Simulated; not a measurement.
# The cost of calculations on CH3MgS

CH3MgS has 6 atoms, and is taken here as neutral and with spin multiplicity 2. A run at the CCSD(T)/def2-TZVPP level (147 basis functions) needed 88 s, on 2 threads of an Arm Neoverse V1. Every run below took under five minutes.

Neighbour distances include: Mg–S 2.33 Å, C–S 1.73 Å, Mg–C 2.35 Å, Mg–H 1.69 Å. Single points, run with an electronic-structure code. Settings: def2-TZVPP (147 functions); unrestricted. Each one ran with 2 threads of an Arm Neoverse V1.
- PBE-D4: 3.0 s; energy −637.82578 hartree
- r²SCAN-D4: 6.5 s; energy −638.09909 hartree
- B3LYP-D4: 3.5 s; energy −638.22404 hartree
- PBE0-D4: 3.8 s; energy −637.88262 hartree
- ωB97M-V: 12 s; energy −638.11402 hartree
- CCSD(T) (7 frozen orbitals): 88 s; energy −637.35016 hartree, correlation energy −0.59241 hartree

No ratio to PBE-D4 is drawn for the higher levels, because of different settings or searches for a lower state.

The CCSD(T) run was launched with `dft run in.yaml --threads 2 --pin off --events-out ev --progress --plain --max-ram 4352MiB`.

Times are wall-clock times, each measured once on a shared host, where other jobs can slow it. The times of the program are those of a development build of December 2026. Unless noted, its times include a search for a lower state from other starts. The results hold for the settings shown, and need not be converged.
